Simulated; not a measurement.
# MgGeH at 16 levels of theory: results, times and hardware

MgGeH has 3 atoms, and is taken here as neutral and with spin multiplicity 4, which need not be its ground state. A run at the full CI/6-31G level (44 basis functions) took 2.0 min, on 1 thread of an Arm Neoverse V1.

Neighbour distances: Mg–Ge 2.49 Å, Ge–H 1.55 Å. The geometry need not be a minimum. Single points, computed with an electronic-structure code.

| Method | Basis | Energy (hartree) | Correlation energy (hartree) | Wall time | Hardware | Notes |
| --- | --- | --- | --- | --- | --- | --- |
| LDA | 6-31G (44 functions) | −2273.10522 | – | 0.75 s | 1 thread, Arm Neoverse V1 | unrestricted |
| PBE | 6-31G (44 functions) | −2276.78823 | – | 1.3 s | 1 thread, Arm Neoverse V1 | unrestricted |
| r²SCAN | 6-31G (44 functions) | −2277.18909 | – | 3.3 s | 1 thread, Arm Neoverse V1 | unrestricted |
| HF | 6-31G (44 functions) | −2275.16143 | – | 1.1 s | 1 thread, Arm Neoverse V1 | unrestricted |
| B3LYP | 6-31G (44 functions) | −2277.29752 | – | 1.9 s | 1 thread, Arm Neoverse V1 | unrestricted |
| PBE0 | 6-31G (44 functions) | −2276.86953 | – | 1.8 s | 1 thread, Arm Neoverse V1 | unrestricted |
| ωB97M-V | 6-31G (44 functions) | −2277.09656 | – | 9.5 s | 1 thread, Arm Neoverse V1 | unrestricted |
| B2PLYP | 6-31G (44 functions) | −2276.68887 | – | 2.2 s | 1 thread, Arm Neoverse V1 | 19 frozen orbitals; unrestricted |
| MP2 | def2-mTZVP (53 functions) | −2275.56782 | −0.06665 | 2.6 s | 1 thread, Arm Neoverse V1 | 19 frozen orbitals; unrestricted; also forces |
| RPA@PBE | 6-31G (44 functions) | −2275.25082 | −0.10895 | 1.9 s | 1 thread, Arm Neoverse V1 | 19 frozen orbitals; unrestricted |
| MRCISD+Q(5,5) | 6-31G (44 functions) | −2275.21713 | – | 1.7 s | 1 thread, Arm Neoverse V1 | frozen core; restricted open-shell |
| CCSD(T) | 6-31G (44 functions) | −2275.21744 | −0.05600 | 1.5 s | 1 thread, Arm Neoverse V1 | 19 frozen orbitals; unrestricted |
| CCSDT | STO-3G (28 functions) | −2249.34741 | −0.03220 | 0.57 s | 1 thread, Arm Neoverse V2 | 19 frozen orbitals; unrestricted |
| CCSDT(Q) | 6-31G (44 functions) | −2275.21808 | −0.05664 | 4.6 s | 1 thread, Arm Neoverse V1 | 19 frozen orbitals; unrestricted |
| CCSDTQ | cc-pVDZ (50 functions) | −2275.58997 | −0.10189 | 26 s | 1 × NVIDIA H100 + 2 threads, AMD EPYC 7R13 (Zen 3) | 19 frozen orbitals; unrestricted |
| full CI | 6-31G (44 functions) | −2275.21799 | – | 2.0 min | 1 thread, Arm Neoverse V1 | 19 frozen orbitals; restricted open-shell |

No ratio to PBE/6-31G is drawn for the higher levels, because of different hardware or settings or searches for a lower state. CCSDT(Q)/6-31G lies 0.64 millihartree below CCSD(T)/6-31G. A busy host probably lengthened the run of CCSDTQ/cc-pVDZ.

The full CI/6-31G run was launched with `dft run in.yaml --threads 1 --pin off --events-out ev --progress --plain --max-ram 2393MiB`.

Times are wall-clock times, each measured once on a shared host, where other jobs can slow it. Other jobs may have used the GPU too. The times of the program are those of a development build of December 2026. Unless noted, its times include a search for a lower state from other starts. The results hold for the settings shown, and need not be converged.
